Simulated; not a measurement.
# How long does r²SCAN take for C3H7Ga?

C3H7Ga (SMILES [GaH2][CH]1CC1) has 11 atoms, and is taken here as neutral and with spin multiplicity 1. A run at the r²SCAN-D4/def2-SVP level (109 basis functions) needed 1.0 s, on 2 threads of an Intel Xeon 6975P-C (Granite Rapids).

Neighbour distances: Ga–C 2.01 Å, C–C 1.49 to 1.51 Å, Ga–H 1.58 Å, C–H 1.08 to 1.09 Å. Single points, computed with an electronic-structure code. Each run used 2 threads of an Intel Xeon 6975P-C (Granite Rapids).

| Method | Basis | Energy (hartree) | HOMO–LUMO gap (eV) | Wall time | Notes |
| --- | --- | --- | --- | --- | --- |
| r²SCAN-D4 | def2-SVP (109 functions) | −2042.91055 | 4.73 | 1.0 s | no search from other starts |
| HF | STO-3G (40 functions) | −2017.09968 | – | 0.32 s |  |

No cost ratio is given, since the runs differ in settings.

The r²SCAN-D4/def2-SVP run was launched with `dft run input.yaml --threads 2 --pin off --max-ram 5220MiB --events-out events.jsonl --progress --plain --runs-dir runs`.

Each time is the wall time of a single run on a host shared with other jobs, which makes it rough. The program was a development build of December 2026, and later builds may differ in speed. Unless noted, its times include a search for a lower state from other starts. The results hold for the settings shown, and need not be converged.
